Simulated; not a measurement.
# C2H5BO2: results and run times by method

C2H5BO2 has 10 atoms, and is taken here with a charge of +1 and with spin multiplicity 2. A run at the B3LYP/6-31G* level (85 basis functions) took 14 s, on 1 thread of an Intel Xeon Platinum 8488C (Sapphire Rapids).

Neighbour distances include: C–O 1.38 to 1.40 Å, C–C 1.52 Å, B–C 1.54 Å, O–H 0.96 to 0.97 Å. Single points, computed with an electronic-structure code. Settings: unrestricted. Each run used 1 thread of an Intel Xeon Platinum 8488C (Sapphire Rapids).
- HF (3-21G, 55 functions): 1.9 s; energy −251.22891 hartree
- B3LYP (6-31G*, 85 functions): 14 s; energy −254.09324 hartree

No ratio is drawn from the two times, since the runs differ in settings.

The B3LYP/6-31G* run was launched with `dft run job.yaml --threads 1 --pin off --max-ram 2610MiB --events-out events.jsonl --progress --plain --runs-dir runs`.

Times are wall-clock times, each measured once on a shared host, where other jobs can slow it. The times of the program are those of a development build of December 2026. Unless noted, its times include a search for a lower state from other starts. The results hold for the settings shown, and need not be converged.
